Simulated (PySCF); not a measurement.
# The cost of calculations on C5H5Cl2La

C5H5Cl2La has 13 atoms, and is taken here as neutral and with spin multiplicity 1. A run at the M06-L level (164 basis functions) finished in 38 s in PySCF, on 4 threads of an Intel Xeon at 2.5 GHz (Skylake/Cascade Lake), building on an earlier run. Every run below took under a minute.

Neighbour distances: La–Cl 2.63 Å, La–C 2.79 to 2.80 Å, C–C 1.41 to 1.42 Å, C–H 1.09 Å. Single points with forces, computed with PySCF 2.14.0. Settings: La lcecp-1-SVP with ECP46, C def2-SVP, H def2-SVP, Cl def2-SVP (164 functions); density fitting; started from an earlier run. Each run used 4 threads of an Intel Xeon at 2.5 GHz (Skylake/Cascade Lake).

| Method | Energy (hartree) | HOMO–LUMO gap (eV) | Dipole (D) | Wall time |
| --- | --- | --- | --- | --- |
| BLYP | −1145.16791 | 3.00 | 3.01 | 27 s |
| M06-L | −1145.29736 | 3.99 | 3.05 | 38 s |

No cost ratio is given, because of a start from an earlier run.

The M06-L run was launched with `OMP_NUM_THREADS=4 python run.py`.

Times are wall-clock times, each measured once on a host shared with other jobs, which makes it rough. The results hold for the settings shown, and need not be converged.
